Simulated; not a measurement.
# What PBE and RPA@PBE cost for C2Ta2

C2Ta2 has 4 atoms, and is taken here as neutral and with spin multiplicity 5, which need not be its ground state. A run at the RPA@PBE/def2-TZVP level (142 basis functions) took 5.0 s, on 4 threads of an Arm Neoverse V2, building on an earlier run.

Neighbour distances: Ta–Ta 2.69 Å, Ta–C 1.97 Å. Single points, computed with an electronic-structure code. Settings: def2-TZVP (142 functions); unrestricted; no search from other starts; core potential; started from an earlier run. Each run used 4 threads of an Arm Neoverse V2.

| Method | Energy (hartree) | Correlation energy (hartree) | Wall time | Notes |
| --- | --- | --- | --- | --- |
| LDA | −189.10136 | – | 1.4 s |  |
| PBE-D4 | −189.99809 | – | 2.8 s |  |
| r²SCAN-D4 | −190.02714 | – | 7.5 s |  |
| HF | −188.24500 | – | 4.3 s |  |
| B3LYP-D4 | −190.03786 | – | 4.7 s |  |
| PBE0-D4 | −189.88455 | – | 8.0 s |  |
| ωB97M-V | −189.76697 | – | 62 s |  |
| B2PLYP | −189.69433 | – | 19 s | 2 frozen orbitals |
| RPA@PBE | −189.58482 | −1.41829 | 5.0 s | 2 frozen orbitals |

No ratio to PBE-D4 is drawn for the higher levels, because of a start from an earlier run.

The RPA@PBE run was launched with `dft run in.yaml --threads 4 --pin off --events-out ev --progress --plain --max-ram 3916MiB`.

Times are wall-clock times, each measured once on a host shared with other jobs, which makes it rough. The times of the program are those of a development build of December 2026. The results hold for the settings shown, and need not be converged.
